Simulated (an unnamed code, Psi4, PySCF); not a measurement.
# How long does CCSD(T) take for SnNH3O?

SnNH3O (SMILES [NH2][Sn][OH]) has 6 atoms, and is taken here as neutral and with spin multiplicity 1. A run at the CCSD(T)/def2-TZVPP level (154 basis functions) needed 17 s in the unnamed code, on 4 threads of an Arm Neoverse V2.

Neighbour distances: Sn–O 1.98 Å, Sn–N 2.02 Å, O–H 0.96 Å, N–H 1.01 Å. Single points, computed with the unnamed code. Settings: core potential. Hardware for each run: 4 threads of an Arm Neoverse V2.

| Method | Basis | Energy (hartree) | Correlation energy (hartree) | HOMO–LUMO gap (eV) | Dipole (D) | Wall time | Notes |
| --- | --- | --- | --- | --- | --- | --- | --- |
| LDA | def2-TZVPP (154 functions) | −344.85782 | – | 3.75 | – | 0.50 s |  |
| revPBE-D4 | def2-TZVPP (154 functions) | −346.20888 | – | 3.77 | – | 0.75 s |  |
| B97M-V | def2-TZVPP (154 functions) | −346.15331 | – | 4.11 | – | 3.0 s |  |
| r²SCAN-D4 | def2-TZVPP (154 functions) | −346.20368 | – | 4.15 | 2.24 | 1.6 s | also forces |
| HSE06-D4 | def2-TZVPP (154 functions) | −346.04362 | – | 5.01 | – | 1.1 s |  |
| PBE0-D4 | def2-TZVPP (154 functions) | −346.05154 | – | 5.78 | – | 0.95 s |  |
| r²SCAN0-D4 | def2-TZVPP (154 functions) | −346.15090 | – | 6.05 | – | 1.7 s |  |
| B2PLYP | def2-TZVPP (154 functions) | −345.89367 | – | – | – | 1.7 s | 6 frozen orbitals |
| MP2 | def2-QZVPP (286 functions) | −345.54434 | −1.02403 | – | – | 4.1 s | 6 frozen orbitals |
| RPA@PBE | def2-TZVPP (154 functions) | −345.60913 | −1.14367 | – | – | 2.2 s | 6 frozen orbitals |
| CCSD(T) | def2-TZVPP (154 functions) | −345.31235 | −0.80113 | – | – | 17 s | 6 frozen orbitals |

With matching settings and hardware, B2PLYP/def2-TZVPP took about 0.57 times as long as B97M-V/def2-TZVPP, RPA@PBE/def2-TZVPP about 0.75 times and CCSD(T)/def2-TZVPP about 5.7 times. A ratio under one can come from fewer iterations or a quieter host. No ratio to B97M-V/def2-TZVPP is drawn for PBE0-D4/def2-TZVPP or MP2/def2-QZVPP, because of different settings or a very short run.

Neighbour distances: Sn–O 1.98 Å, Sn–N 2.02 Å, O–H 0.96 Å, N–H 1.01 Å. Single points, computed with PySCF 2.14.0. Settings: def2-TZVPP (154 functions); core potential. Each run used 1 thread of an Arm Neoverse V2.

| Method | Energy (hartree) | Correlation energy (hartree) | HOMO–LUMO gap (eV) | Dipole (D) | Notes |
| --- | --- | --- | --- | --- | --- |
| PBE-D4 | −346.04886 | – | 3.76 | 2.19 |  |
| r²SCAN-D4 | −346.20367 | – | 4.15 | 2.24 |  |
| M06-2X | −346.06907 | – | 7.60 | 2.20 |  |
| B2PLYP | −345.89367 | – | – | – | 6 frozen orbitals |
| MP2 | −345.28612 | −0.77490 | – | – | 6 frozen orbitals |

No ratio to PBE-D4 is drawn for the higher levels, since the runs differ in settings.

Neighbour distances: Sn–O 1.98 Å, Sn–N 2.02 Å, O–H 0.96 Å, N–H 1.01 Å. Single points, computed with Psi4 1.11. Settings: density fitting; core potential. Each one ran with 2 threads of an AMD EPYC 7R43 (Zen 3).

| Method | Basis | Energy (hartree) | Correlation energy (hartree) | HOMO–LUMO gap (eV) | Dipole (D) | Notes |
| --- | --- | --- | --- | --- | --- | --- |
| PBE-D4 | def2-TZVPP (154 functions) | −346.04893 | – | 3.76 | 2.19 |  |
| r²SCAN-D4 | def2-TZVPP (154 functions) | −346.20388 | – | 4.15 | 2.24 |  |
| B3LYP-D4 | def2-TZVPP (154 functions) | −346.27506 | – | 5.29 | 2.20 |  |
| MP2 | def2-QZVPP (286 functions) | −345.54399 | −1.02382 | – | – | 6 frozen orbitals; density fitting for correlation |
| CCSD(T) | def2-TZVPP (154 functions) | −345.31260 | −0.80149 | – | – | 6 frozen orbitals; density fitting for correlation |

No ratio to PBE-D4/def2-TZVPP is drawn for the higher levels, since the runs differ in settings.

The CCSD(T)/def2-TZVPP (unnamed code) run was launched with `dft run in.yaml --threads 4 --pin off --events-out ev --progress --plain --max-ram 10444MiB`.

Each time is the wall time of a single run on a shared host, where other jobs can slow it. The times of the unnamed code are those of a development build of December 2026. Unless noted, its times include a search for a lower state from other starts. Results belong to these settings; their convergence is not shown here.
